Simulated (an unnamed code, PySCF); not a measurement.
# C3H5B2FO: results and run times by method

C3H5B2FO (SMILES C#CCBOBF) has 12 atoms, and is taken here as neutral and with spin multiplicity 1. An NMR calculation at the PBE0/pcSseg-1 level (144 basis functions) finished in PySCF.

Neighbour distances include: B–F 1.34 Å, B–O 1.30 to 1.31 Å, C–C 1.20 to 1.45 Å, B–C 1.60 Å. Single points, run with the unnamed code. Each one ran with 2 threads of an Arm Neoverse V1.
- r²SCAN-D4 (def2-SVP, 123 functions; no search from other starts): 2.1 s; energy −341.71709 hartree
- HF (STO-3G, 40 functions): 0.20 s; energy −335.83485 hartree

No ratio is drawn from the two times, since the runs differ in settings.

Another geometry was used too. Neighbour distances include: B–F 1.34 Å, B–O 1.30 to 1.31 Å, C–C 1.20 to 1.45 Å, B–C 1.61 Å. NMR calculation with field gradients, run with PySCF 2.14.0 (with in-house routines). Settings: pcSseg-1 (144 functions); density fitting; PBE0. Result: mean C shielding 127.6 ppm, mean H shielding 28.55 ppm, HOMO–LUMO gap 7.13 eV.

The r²SCAN-D4/def2-SVP run was launched with `dft run input.yaml --threads 2 --pin off --max-ram 4350MiB --events-out events.jsonl --progress --plain --runs-dir runs`.

Times are wall-clock times, each measured once on a host shared with other jobs, which makes it rough. The times of the unnamed code are those of a development build of December 2026. Unless noted, its times include a search for a lower state from other starts. The results hold for the settings shown, and need not be converged.
